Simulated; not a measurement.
# Timings for AgAl15N16: r²SCAN and HSE06

The system is a supercell of composition AgAl15N16 with a charge of −2 per cell. A run at the HSE06 level (32 atoms, 1×1×1 shifted k mesh) needed 6.2 s, on one NVIDIA H100 GPU and 4 threads of an AMD EPYC 7R13 (Zen 3).

Cell: 32 atoms, edges of 6.228, 6.228 and 9.967 Å, angles of 90°, 90° and 120°, 10.46 Å³ per atom. Single points with forces, populations and analysis of states, run with an electronic-structure code. Settings: a 1×1×1 shifted k mesh; no spin polarisation; symmetry off.

| Method | Basis | Gap (eV) | Largest force (eV/Å) | Wall time | Hardware |
| --- | --- | --- | --- | --- | --- |
| r²SCAN | PAW, 500 eV | 4.24 | 0.314 | 8.1 s | 4 threads, AMD EPYC 7R13 (Zen 3) |
| HSE06 | PAW, 420 eV | 5.03 | 0.229 | 6.2 s | 1 × NVIDIA H100 + 4 threads, AMD EPYC 7R13 (Zen 3) |

No cost ratio is given, since the runs differ in hardware and settings.

The HSE06 run was launched with `dft run in.yaml --threads 4 --pin off --max-ram 42750MiB --runs-dir r --events-out ev --progress --plain --backend cuda --devices 0, --max-vram 37GiB`.

Times are wall-clock times, each measured once on a host shared with other jobs, which makes it rough. Other jobs may have used the GPU too. The times of the program are those of a development build of December 2026. Gaps lie between the cell's highest filled and lowest empty level on the k mesh. The 1×1×1 mesh is coarse, and a denser one would cost more. Results belong to these settings; their convergence is not shown here.
